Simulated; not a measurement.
# Timings for PtI2: PBEsol and r²SCAN

The system is a crystal of composition PtI2. A relaxation of cell and atoms at the r²SCAN+rVV10 level (6 atoms, 4×4×4 k mesh) needed 5.8 min, on 2 threads of an Intel Xeon at 2.5 GHz (Skylake/Cascade Lake).

Starting cell: 6 atoms, space group I4_1/amd, edges of 5.575, 5.575 and 7.293 Å, angles of 112.5°, 112.5° and 90°, 31.79 Å³ per atom. Relaxation of cell and atoms, run with an electronic-structure code. Further output: fields on a grid. Settings: plane waves to 500 eV with PAW; a 4×4×4 k mesh; no spin polarisation. r²SCAN+rVV10 took 5.8 min on 2 threads of an Intel Xeon at 2.5 GHz (Skylake/Cascade Lake). Result: relaxed volume 31.23 Å³/atom, no gap.

Starting cell: 6 atoms, space group P1, edges of 5.579, 5.709 and 7.196 Å, angles of 112.5°, 112.3° and 90.2°, 32.15 Å³ per atom. Relaxation of cell and atoms, computed with an electronic-structure code. Further output: fields on a grid. Settings: plane waves to 420 eV with PAW; a 4×4×4 k mesh; no spin polarisation. PBEsol took 3.1 min on 2 threads of an Intel Xeon at 2.5 GHz (Skylake/Cascade Lake). Result: relaxed volume 31.82 Å³/atom, no gap.

The r²SCAN+rVV10 run was launched with `dft run input.yaml --threads 2 --pin off --max-ram 2211MiB --backend cpu --events-out ev --progress --plain --runs-dir out`.

Times are wall-clock times, each measured once on a host shared with other jobs, which makes it rough. The program was a development build of December 2026, and later builds may differ in speed. Results belong to these settings; their convergence is not shown here.
